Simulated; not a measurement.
Timings for AlH3O3: PBE and r²SCAN

The system is a periodic cell of composition AlH3O3. A run at the r²SCAN level (28 atoms, 5×4×4 k mesh) finished in 2.9 min, on 1 thread of an Intel Xeon Platinum 8259CL (Cascade Lake). Every run below took under five minutes.

Cell: 28 atoms, space group P1, edges of 5.108, 6.638 and 6.644 Å, angles of 83°, 82.7° and 80°, 7.82 Å³ per atom. Single points with forces, stress, populations and field gradients, computed with an electronic-structure code. Settings: a 5×4×4 k mesh; no spin polarisation. Each one ran with 1 thread of an Intel Xeon Platinum 8259CL (Cascade Lake).

Method  Basis        Gap (eV)  Pressure (GPa)  Largest force (eV/Å)  Wall time
PBE     PAW, 420 eV  5.07      0.3             0.277                 77 s
r²SCAN  PAW, 500 eV  5.71      −4.9            0.663                 2.9 min

No ratio is drawn from the two times, since the runs differ in settings.

The r²SCAN run was launched with:
    dft run input.yaml --threads 1 --pin off --max-ram 2560MiB --backend cpu --events-out ev --progress --plain --runs-dir out

Times are wall-clock times, each measured once on a shared host, where other jobs can slow it. The program was a development build of December 2026, and later builds may differ in speed. Gaps are read on the k mesh, which can miss the band edges. The results hold for the settings shown, and need not be converged.
